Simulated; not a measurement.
# The cost of calculations on C4H8S2

C4H8S2 (SMILES CCSC(C)=S) has 14 atoms, and is taken here as neutral and with spin multiplicity 1. A run at the CCSD(T)/def2-SVP level (132 basis functions) took 16 s, on 4 threads of an Arm Neoverse V1. Every run below took under a minute.

Neighbour distances: C–S 1.64 to 1.82 Å, C–C 1.51 to 1.52 Å, C–H 1.10 Å. Single points, run with an electronic-structure code. Hardware for each run: 4 threads of an Arm Neoverse V1.

| Method | Basis | Energy (hartree) | Correlation energy (hartree) | Wall time | Notes |
| --- | --- | --- | --- | --- | --- |
| MP2 | def2-TZVPP (320 functions) | −952.29772 | −1.03972 | 8.1 s | 14 frozen orbitals |
| CCSD(T) | def2-SVP (132 functions) | −951.74006 | −0.93101 | 16 s | 14 frozen orbitals |

No cost ratio is given, since the runs differ in settings.

Another geometry was used too. Neighbour distances: C–S 1.63 to 1.83 Å, C–C 1.49 to 1.51 Å, C–H 1.09 Å. Single point, computed with an electronic-structure code. Settings: def2-SVP (132 functions); no search from other starts. r²SCAN-D4 took 1.6 s on 4 threads of an Arm Neoverse V1. Result: energy −953.10895 hartree.

The CCSD(T)/def2-SVP run was launched with `dft run input.yaml --threads 4 --pin off --max-ram 7830MiB --events-out events.jsonl --progress --plain --runs-dir runs`.

Each time is the wall time of a single run on a shared host, where other jobs can slow it. The program was a development build of December 2026, and later builds may differ in speed. Unless noted, its times include a search for a lower state from other starts. Results belong to these settings; their convergence is not shown here.
